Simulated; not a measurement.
# Si5H13Cl at 12 levels of theory: results, times and hardware

Si5H13Cl has 19 atoms, and is taken here as neutral and with spin multiplicity 1. A run at the CCSD(T)/def2-TZVPP level (434 basis functions) needed 17 s, on one NVIDIA H100 GPU and 4 threads of an AMD EPYC 7R13 (Zen 3). Every run below took under a minute.

Neighbour distances: Si–Si 2.33 to 2.34 Å, Cl–H 1.28 Å, Si–H 1.49 to 1.50 Å. No bond of normal length joins Si5H12 and HCl, which come within 2.03 Å. The geometry need not be a minimum. Single points, computed with an electronic-structure code.

| Method | Basis | Energy (hartree) | Correlation energy (hartree) | HOMO–LUMO gap (eV) | Wall time | Hardware | Notes |
| --- | --- | --- | --- | --- | --- | --- | --- |
| LDA | def2-TZVPP (434 functions) | −1908.12016 | – | – | 5.5 s | 1 × NVIDIA H100 + 4 threads, AMD EPYC 7R13 (Zen 3) |  |
| PBE-D4 | def2-TZVPP (434 functions) | −1914.59044 | – | – | 4.5 s | 1 × NVIDIA H100 + 4 threads, AMD EPYC 7R13 (Zen 3) |  |
| B97M-V | def2-TZVPP (434 functions) | −1915.05446 | – | – | 10 s | 1 × NVIDIA H100 + 4 threads, AMD EPYC 7R13 (Zen 3) |  |
| r²SCAN-D4 | def2-TZVPP (434 functions) | −1915.37171 | – | – | 7.0 s | 1 × NVIDIA H100 + 4 threads, AMD EPYC 7R13 (Zen 3) |  |
| HF | STO-3G (67 functions) | −1890.18306 | – | – | 0.35 s | 4 threads, AMD EPYC 7R13 (Zen 3) |  |
| B3LYP-D4 | def2-TZVPP (434 functions) | −1915.70208 | – | – | 2.3 s | 1 × NVIDIA H100 + 4 threads, AMD EPYC 7R13 (Zen 3) |  |
| PBE0-D4 | def2-TZVPP (434 functions) | −1914.78318 | – | 7.49 | 7.0 s | 1 × NVIDIA H100 + 4 threads, AMD EPYC 7R13 (Zen 3) |  |
| ωB97M-V | def2-TZVPP (434 functions) | −1915.35781 | – | – | 3.5 s | 1 × NVIDIA H100 + 4 threads, AMD EPYC 7R13 (Zen 3) |  |
| PBE-QIDH | def2-TZVPP (434 functions) | −1914.25460 | – | – | 3.8 s | 1 × NVIDIA H100 + 4 threads, AMD EPYC 7R13 (Zen 3) | 30 frozen orbitals |
| MP2 | def2-QZVPP (810 functions) | −1912.76547 | −0.91859 | – | 6.5 s | 1 × NVIDIA H100 + 4 threads, AMD EPYC 7R13 (Zen 3) | 30 frozen orbitals |
| RPA@PBE | def2-TZVPP (434 functions) | −1913.34601 | −1.65393 | – | 6.0 s | 1 × NVIDIA H100 + 4 threads, AMD EPYC 7R13 (Zen 3) | 30 frozen orbitals |
| CCSD(T) | def2-TZVPP (434 functions) | −1912.80307 | −1.01334 | – | 17 s | 1 × NVIDIA H100 + 4 threads, AMD EPYC 7R13 (Zen 3) | 30 frozen orbitals |

No ratio to PBE-D4/def2-TZVPP is drawn for the higher levels, because of different settings or a GPU on a shared host.

The CCSD(T)/def2-TZVPP run was launched with `dft run in.yaml --threads 4 --pin off --events-out ev --progress --plain --max-ram 66560MiB --backend cuda --devices 0, --max-vram 37GiB`.

Each time is the wall time of a single run on a host shared with other jobs, which makes it rough. Other jobs may have used the GPU too. The program was a development build of December 2026, and later builds may differ in speed. Unless noted, its times include a search for a lower state from other starts. The results hold for the settings shown, and need not be converged.
